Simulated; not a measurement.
How long does CCSD(T) take for CH3NOSi?

CH3NOSi has 7 atoms, and is taken here with a charge of +1 and with spin multiplicity 2. A run at the CCSD(T)/def2-TZVPP level (177 basis functions) needed 3.1 min, on 2 threads of an Arm Neoverse V1.

Neighbour distances: Si–O 1.70 Å, C–O 1.28 Å, C–N 1.15 Å, Si–H 1.47 to 1.48 Å. Single points, run with an electronic-structure code. Settings: unrestricted. Hardware for each run: 2 threads of an Arm Neoverse V1.

Method     Basis                       Energy (hartree)  Correlation energy (hartree)  Wall time  Notes
PBE-D4     def2-TZVPP (177 functions)  −458.70848        –                             9.5 s
r²SCAN-D4  def2-TZVPP (177 functions)  −458.92675        –                             18 s
B3LYP-D4   def2-TZVPP (177 functions)  −459.06896        –                             11 s
PBE0-D4    def2-TZVPP (177 functions)  −458.72355        –                             9.0 s
ωB97M-V    def2-TZVPP (177 functions)  −458.95886        –                             43 s
B2PLYP     def2-TZVPP (177 functions)  −458.79324        –                             23 s       8 frozen orbitals
MP2        def2-QZVPP (331 functions)  −458.26333        −0.67878                      81 s       8 frozen orbitals
CCSD(T)    def2-TZVPP (177 functions)  −458.26626        −0.69847                      3.1 min    8 frozen orbitals

No ratio to PBE-D4/def2-TZVPP is drawn for the higher levels, because of different settings or searches for a lower state.

The CCSD(T)/def2-TZVPP run was launched with:
    dft run in.yaml --threads 2 --pin off --events-out ev --progress --plain --max-ram 4352MiB

Each time is the wall time of a single run on a shared host, where other jobs can slow it. The program was a development build of December 2026, and later builds may differ in speed. Unless noted, its times include a search for a lower state from other starts. Results belong to these settings; their convergence is not shown here.
